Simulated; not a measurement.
The cost of calculations on AlSnSi2H4

AlSnSi2H4 has 8 atoms, and is taken here with a charge of +1 and with spin multiplicity 1. A run at the r²SCAN-D4/def2-SVP level (100 basis functions) finished in 2.8 s, on 2 threads of an Arm Neoverse V2. Every run below took under ten seconds.

Neighbour distances include: Sn–Si 2.61 Å, Si–Si 2.33 Å, Al–Si 2.48 to 2.82 Å, Si–H 1.49 Å. Single points, computed with an electronic-structure code. Each run used 2 threads of an Arm Neoverse V2.

Method     Basis                     Energy (hartree)  HOMO–LUMO gap (eV)  Wall time  Notes
r²SCAN-D4  def2-SVP (100 functions)  −1037.48294       0.64                2.8 s      no search from other starts; core potential
HF         STO-3G (58 functions)     −6775.45388       –                   1.4 s

No ratio is drawn from the two times, since the runs differ in settings.

The r²SCAN-D4/def2-SVP run was launched with:
    dft run input.yaml --threads 2 --pin off --max-ram 4350MiB --events-out events.jsonl --progress --plain --runs-dir runs

Each time is the wall time of a single run on a host shared with other jobs, which makes it rough. The times of the program are those of a development build of December 2026. Unless noted, its times include a search for a lower state from other starts. The results hold for the settings shown, and need not be converged.
